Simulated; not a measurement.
# The cost of calculations on C7H11

C7H11 (SMILES C[C+]1C=CC(C)C1) has 18 atoms, and is taken here with a charge of +1 and with spin multiplicity 1. A run at the CCSD(T)/def2-SVP level (153 basis functions) finished in 28 s, on 4 threads of an Arm Neoverse V2. Every run below took under a minute.

Neighbour distances: C–C 1.38 to 1.54 Å, C–H 1.09 to 1.11 Å. Single points, computed with an electronic-structure code. Each run used 4 threads of an Arm Neoverse V2.
- MP2 (def2-TZVPP, 371 functions; 7 frozen orbitals): 7.2 s; energy −272.45613 hartree, correlation energy −1.12706 hartree
- CCSD(T) (def2-SVP, 153 functions; 7 frozen orbitals): 28 s; energy −272.07585 hartree, correlation energy −1.04228 hartree

No ratio is drawn from the two times, since the runs differ in settings.

Another geometry was used too. Neighbour distances: C–C 1.37 to 1.54 Å, C–H 1.08 to 1.10 Å. Single point, computed with an electronic-structure code. Settings: def2-SVP (153 functions); no search from other starts. r²SCAN-D4 took 1.6 s on 4 threads of an Arm Neoverse V2. Result: energy −272.71797 hartree.

The CCSD(T)/def2-SVP run was launched with `dft run input.yaml --threads 4 --pin off --max-ram 7830MiB --events-out events.jsonl --progress --plain --runs-dir runs`.

Times are wall-clock times, each measured once on a shared host, where other jobs can slow it. The program was a development build of December 2026, and later builds may differ in speed. Unless noted, its times include a search for a lower state from other starts. Results belong to these settings; their convergence is not shown here.
